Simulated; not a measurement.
# How long does MP2 take for Ti2Se4?

Ti2Se4 has 6 atoms, and is taken here as neutral and with spin multiplicity 1. A run at the MP2/def2-TZVP level (282 basis functions) took 56 s, on 4 threads of an Intel Xeon Platinum 8488C (Sapphire Rapids), building on an earlier run. Every run below took under a minute.

Neighbour distances: Se–Se 2.37 Å, Ti–Se 2.45 to 2.56 Å, Ti–Ti 2.30 Å. Single points, run with an electronic-structure code. Settings: def2-TZVP (282 functions); no search from other starts; started from an earlier run. Hardware for each run: 4 threads of an Intel Xeon Platinum 8488C (Sapphire Rapids).

| Method | Energy (hartree) | Correlation energy (hartree) | HOMO–LUMO gap (eV) | Dipole (D) | Wall time | Notes |
| --- | --- | --- | --- | --- | --- | --- |
| PBE-D4 | −11303.56570 | – | 1.22 | 1.98 | 8.5 s | also forces |
| r²SCAN-D4 | −11305.31301 | – | 1.44 | – | 11 s |  |
| PBE0-D4 | −11303.85764 | – | 2.80 | – | 15 s |  |
| r²SCANh-D4 | −11305.26157 | – | 2.03 | – | 20 s |  |
| B2PLYP | −11303.55679 | – | – | – | 21 s | 46 frozen orbitals |
| MP2 | −11298.27865 | −1.96773 | – | – | 56 s | 46 frozen orbitals |

No ratio to PBE-D4 is drawn for the higher levels, since the runs differ in settings.

The MP2 run was launched with `dft run in.yaml --threads 4 --pin off --events-out ev --progress --plain --max-ram 8704MiB`.

Each time is the wall time of a single run on a shared host, where other jobs can slow it. The program was a development build of December 2026, and later builds may differ in speed. The results hold for the settings shown, and need not be converged.
